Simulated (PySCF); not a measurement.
The cost of calculations on TaH2SCl5

TaH2SCl5 has 9 atoms, and is taken here as neutral and with spin multiplicity 1. A run at the CCSD(T)/def2-SVP level (150 basis functions) finished in 2.8 min in PySCF, on 8 threads of an Intel Xeon 6975P-C (Granite Rapids). Every run below took under five minutes.

Neighbour distances: Ta–Cl 2.26 to 2.34 Å, Ta–S 2.79 Å, S–H 1.34 Å. Single points, run with PySCF 2.14.0. Settings: density fitting; core potential. Hardware for each run: 8 threads of an Intel Xeon 6975P-C (Granite Rapids).

Method     Basis                       Energy (hartree)  Correlation energy (hartree)  HOMO–LUMO gap (eV)  Dipole (D)  Wall time  Notes
PBE-D4     def2-TZVPP (336 functions)  −2756.77267       –                             3.23                2.94        11 s
SVWN5      def2-TZVPP (336 functions)  −2748.97286       –                             3.17                2.97        8.1 s
r²SCAN-D4  def2-TZVPP (336 functions)  −2757.70162       –                             3.60                3.06        18 s
B3LYP-D4   def2-TZVPP (336 functions)  −2757.95947       –                             4.77                3.01        11 s
PBE0-D4    def2-TZVPP (336 functions)  −2756.93656       –                             5.23                3.08        9.9 s
ωB97M-V    def2-TZVPP (336 functions)  −2757.60727       –                             9.38                3.02        33 s
B2PLYP     def2-TZVPP (336 functions)  −2756.93436       –                             –                   –           11 s       31 frozen orbitals
MP2        def2-TZVPP (336 functions)  −2754.51250       −1.53853                      –                   –           5.7 s      31 frozen orbitals
CCSD(T)    def2-SVP (150 functions)    −2753.21582       −1.19507                      –                   –           2.8 min    31 frozen orbitals

With matching settings and hardware, ωB97M-V/def2-TZVPP took about 2.9 times as long as PBE-D4/def2-TZVPP, B2PLYP/def2-TZVPP about as long and MP2/def2-TZVPP about 0.50 times. A ratio under one can come from fewer iterations or a quieter host. No ratio to PBE-D4/def2-TZVPP is drawn for CCSD(T)/def2-SVP, since the runs differ in settings.

The CCSD(T)/def2-SVP run was launched with:
    python input.py

Each time is the wall time of a single run on a host shared with other jobs, which makes it rough. The results hold for the settings shown, and need not be converged.
